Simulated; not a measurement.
# How long does r²SCAN take for KGeSiH3?

KGeSiH3 (SMILES [SiH3][Ge][K]) has 6 atoms, and is taken here as neutral and with spin multiplicity 3, which need not be its ground state. A run at the r²SCAN-D4/def2-SVP level (89 basis functions) needed 13 s, on 2 threads of an Intel Xeon at 2.5 GHz (Skylake/Cascade Lake). Every run below took under a minute.

Neighbour distances: K–Ge 3.18 Å, Ge–Si 2.31 Å, Si–H 1.47 to 1.49 Å. Single points, computed with an electronic-structure code. Settings: unrestricted. Each one ran with 2 threads of an Intel Xeon at 2.5 GHz (Skylake/Cascade Lake).

| Method | Basis | Energy (hartree) | Wall time | Notes |
| --- | --- | --- | --- | --- |
| r²SCAN-D4 | def2-SVP (89 functions) | −2967.69839 | 13 s | no search from other starts |
| HF | STO-3G (43 functions) | −2932.13660 | 8.8 s |  |

No ratio is drawn from the two times, since the runs differ in settings. A busy host probably lengthened the run of HF/STO-3G.

The r²SCAN-D4/def2-SVP run was launched with `dft run input.yaml --threads 2 --pin off --max-ram 4350MiB --events-out events.jsonl --progress --plain --runs-dir runs`.

Times are wall-clock times, each measured once on a shared host, where other jobs can slow it. The program was a development build of December 2026, and later builds may differ in speed. Unless noted, its times include a search for a lower state from other starts. Results belong to these settings; their convergence is not shown here.
